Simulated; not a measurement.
# Al3B2Sb at 2 levels of theory: results, times and hardware

The system is a periodic cell of composition Al3B2Sb. A run at the r²SCAN level (6 atoms, 12×12×4 k mesh) needed 4.3 min, on 1 thread of an Arm Neoverse V2. Every run below took under five minutes.

Cell: 6 atoms, edges of 3.065, 3.065 and 11.064 Å, angles of 98.1°, 98.1° and 60°, 14.80 Å³ per atom. Single points with forces, stress, bands on a path, DOS, Bader charges and populations, computed with an electronic-structure code. Settings: a 12×12×4 k mesh; no spin polarisation. Each run used 1 thread of an Arm Neoverse V2.
- PBE (plane waves to 420 eV with PAW; also fields on a grid): 2.7 min; no gap, pressure 0.0 GPa, largest force 0.006 eV/Å
- r²SCAN (plane waves to 500 eV with PAW): 4.3 min; no gap, pressure −2.2 GPa, largest force 0.127 eV/Å

No cost ratio is given, since the runs differ in settings.

The r²SCAN run was launched with `dft run input.yaml --threads 1 --pin off --max-ram 2560MiB --backend cpu --events-out ev --progress --plain --runs-dir out`.

Times are wall-clock times, each measured once on a shared host, where other jobs can slow it. The program was a development build of December 2026, and later builds may differ in speed. Results belong to these settings; their convergence is not shown here.
